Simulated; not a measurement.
# What PBEsol and BHLYP cost for C2H4AsN

C2H4AsN has 8 atoms, and is taken here with a charge of +1 and with spin multiplicity 2. A run at the BHLYP-D3(BJ)/def2-SVPD level (130 basis functions) needed 10 s, on 2 threads of an Arm Neoverse V1. Every run below took under five minutes.

Neighbour distances include: C–As 1.96 to 2.03 Å, C–N 1.25 Å, C–C 1.45 Å, As–H 1.52 Å. Single point, computed with an electronic-structure code. Settings: pcseg-2 (189 functions); restricted open-shell. PBEsol took 64 s on 2 threads of an Arm Neoverse V1. Result: energy −2366.36442 hartree.

Another geometry was used too. Neighbour distances include: C–As 2.12 to 2.26 Å, C–N 1.13 Å, C–C 1.77 Å, As–H 1.58 Å. The geometry need not be a minimum. Single point with forces, run with an electronic-structure code. Settings: def2-SVPD (130 functions); unrestricted. BHLYP-D3(BJ) took 10 s on 2 threads of an Arm Neoverse V1. Result: energy −2368.25331 hartree.

The BHLYP-D3(BJ)/def2-SVPD run was launched with `dft run in.yaml --threads 2 --pin off --events-out ev --progress --plain --max-ram 4352MiB`.

Times are wall-clock times, each measured once on a host shared with other jobs, which makes it rough. The times of the program are those of a development build of December 2026. Unless noted, its times include a search for a lower state from other starts. The results hold for the settings shown, and need not be converged.
